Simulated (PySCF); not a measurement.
# Bi3 at 4 levels of theory: results, times and hardware

Bi3 has 3 atoms, and is taken here with a charge of +2 and with spin multiplicity 2. A run at the TPSSh level (78 basis functions) finished in 7.1 s in PySCF, on 2 threads of an Arm Neoverse V1, building on an earlier run. Every run below took under ten seconds.

Neighbour distances: Bi–Bi 2.92 to 3.19 Å. Single points with forces, run with PySCF 2.14.0. Settings: Bi def2-SVP with ECP60 (78 functions); unrestricted; density fitting; started from an earlier run. Each run used 2 threads of an Arm Neoverse V1.

| Method | Energy (hartree) | Wall time |
| --- | --- | --- |
| BP86 | −643.74712 | 5.4 s |
| PBE | −643.37517 | 5.0 s |
| TPSSh | −643.08706 | 7.1 s |
| ωB97X | −643.36894 | 9.1 s |

No ratio to PBE is drawn for TPSSh or ωB97X, because of a start from an earlier run.

The TPSSh run was launched with `OMP_NUM_THREADS=2 python run.py`.

Each time is the wall time of a single run on a host shared with other jobs, which makes it rough. The results hold for the settings shown, and need not be converged.
